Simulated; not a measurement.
# What PBE and r²SCANh cost for C2H7AlN2Si

C2H7AlN2Si (SMILES C=C1N[Si]1(N)[AlH2]) has 13 atoms, and is taken here as neutral and with spin multiplicity 1. A geometry optimisation at the r²SCANh-D4/STO-3G level (45 basis functions) needed 2.0 min, on 1 thread of an Arm Neoverse V2.

Neighbour distances at the start include: Al–Si 2.40 Å, Si–N 1.62 to 1.78 Å, Si–C 1.72 Å, C–N 1.52 Å. Geometry optimisations, run with an electronic-structure code.

| Method | Basis | Energy (hartree) | Dipole (D) | Wall time | Hardware | Notes |
| --- | --- | --- | --- | --- | --- | --- |
| PBE | cc-pVDZ (127 functions) | −721.31585 | 3.78 | 73 s | 2 threads, Intel Xeon Platinum 8488C (Sapphire Rapids) |  |
| r²SCANh-D4 | STO-3G (45 functions) | −712.97132 | 3.09 | 2.0 min | 1 thread, Arm Neoverse V2 | no search from other starts |

No ratio is drawn from the two times, since the runs differ in hardware and settings.

The r²SCANh-D4/STO-3G run was launched with `dft run input.yaml --threads 1 --pin off --max-ram 2048MiB --backend cpu --events-out ev --progress --plain --runs-dir out`.

Each time is the wall time of a single run on a host shared with other jobs, which makes it rough. The times of the program are those of a development build of December 2026. Unless noted, its times include a search for a lower state from other starts. The results hold for the settings shown, and need not be converged.
